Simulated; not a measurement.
# Timings for BGeH5O: ωB97X and B2GP-PLYP

BGeH5O has 8 atoms, and is taken here with a charge of −1 and with spin multiplicity 2. A run at the B2GP-PLYP/cc-pVTZ-DK level (173 basis functions) took 14 s, on 2 threads of an Intel Xeon Platinum 8581C (Emerald Rapids). Every run below took under a minute.

Neighbour distances include: B–Ge 2.07 Å, B–O 1.35 Å, Ge–H 1.54 Å, O–H 0.96 Å. Single points, run with an electronic-structure code. Settings: unrestricted. Hardware for each run: 2 threads of an Intel Xeon Platinum 8581C (Emerald Rapids).

| Method | Basis | Energy (hartree) | Wall time | Notes |
| --- | --- | --- | --- | --- |
| ωB97X | def2-mTZVP (94 functions) | −2180.11719 | 18 s |  |
| B2GP-PLYP | cc-pVTZ-DK (173 functions) | −2201.31714 | 14 s | 11 frozen orbitals; also forces |

No cost ratio is given, since the runs differ in settings.

The B2GP-PLYP/cc-pVTZ-DK run was launched with `dft run in.yaml --threads 2 --pin off --events-out ev --progress --plain --max-ram 4352MiB`.

Each time is the wall time of a single run on a host shared with other jobs, which makes it rough. The program was a development build of December 2026, and later builds may differ in speed. Unless noted, its times include a search for a lower state from other starts. Results belong to these settings; their convergence is not shown here.
